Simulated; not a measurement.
What HF and r²SCAN cost for C2H7ISi

C2H7ISi (SMILES C=CI.[SiH4]) has 11 atoms, and is taken here as neutral and with spin multiplicity 1. A run at the r²SCAN-D4/def2-SVP level (107 basis functions) finished in 2.2 s, on 2 threads of an Arm Neoverse V1. Every run below took under ten seconds.

Neighbour distances: C–I 2.10 Å, C–C 1.31 Å, Si–H 1.46 Å, C–H 1.08 Å. No bond of normal length joins C2H3I and SiH4, which come within 2.84 Å. Single points, run with an electronic-structure code. Each run used 2 threads of an Arm Neoverse V1.

Method     Basis                     Energy (hartree)  Wall time  Notes
r²SCAN-D4  def2-SVP (107 functions)  −667.44050        2.2 s      no search from other starts; core potential
HF         STO-3G (53 functions)     −7215.10682       0.45 s

No ratio is drawn from the two times, since the runs differ in settings.

The r²SCAN-D4/def2-SVP run was launched with:
    dft run input.yaml --threads 2 --pin off --max-ram 4350MiB --events-out events.jsonl --progress --plain --runs-dir runs

Each time is the wall time of a single run on a host shared with other jobs, which makes it rough. The program was a development build of December 2026, and later builds may differ in speed. Unless noted, its times include a search for a lower state from other starts. Results belong to these settings; their convergence is not shown here.
